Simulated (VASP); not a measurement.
# How long does r²SCAN take for SiCl3?

The system is a periodic cell of composition SiCl3. A run at the r²SCAN level (4 atoms, 1×1×1 k mesh) needed 18 min in VASP, with 1 MPI rank on an AMD EPYC (Zen 5).

Starting cell: 4 atoms, edges of 15.000, 15.500 and 16.000 Å, angles of 90°. Relaxations of the atoms, computed with VASP 6.6.1. Further output: populations. Settings: plane waves to 450 eV with PAW (Cl, Si); a 1×1×1 k mesh; spin-polarised; symmetry off.
- PBE: 79 min with 1 MPI rank on an Intel Xeon; gap 1.57 eV, net moment 1.00 μB
- PBEsol: 59 min with 1 MPI rank on an AMD EPYC (Zen 5); gap 1.50 eV, net moment 1.00 μB

No ratio is drawn from the two times, since the runs differ in hardware.

Cell: 4 atoms, edges of 15.000, 15.500 and 16.000 Å, angles of 90°. Its atoms' positions may differ from those above. Single point with forces, stress and populations, computed with VASP 6.6.1. Settings: plane waves to 440 eV with PAW (Cl, Si); a 1×1×1 k mesh; spin-polarised; symmetry off. r²SCAN took 18 min with 1 MPI rank on an AMD EPYC (Zen 5). Result: gap 2.45 eV, largest force 0.054 eV/Å, net moment 1.00 μB.

The time of r²SCAN includes a first step with PBE, which took 6.5 min.

Each step of the r²SCAN run was launched with `mpirun -np 1 vasp_gam > vasp.out`.

Times are wall-clock times, each measured once on a host shared with other jobs, which makes it rough. Gaps lie between the cell's highest filled and lowest empty level on the k mesh. Results belong to these settings; their convergence is not shown here.
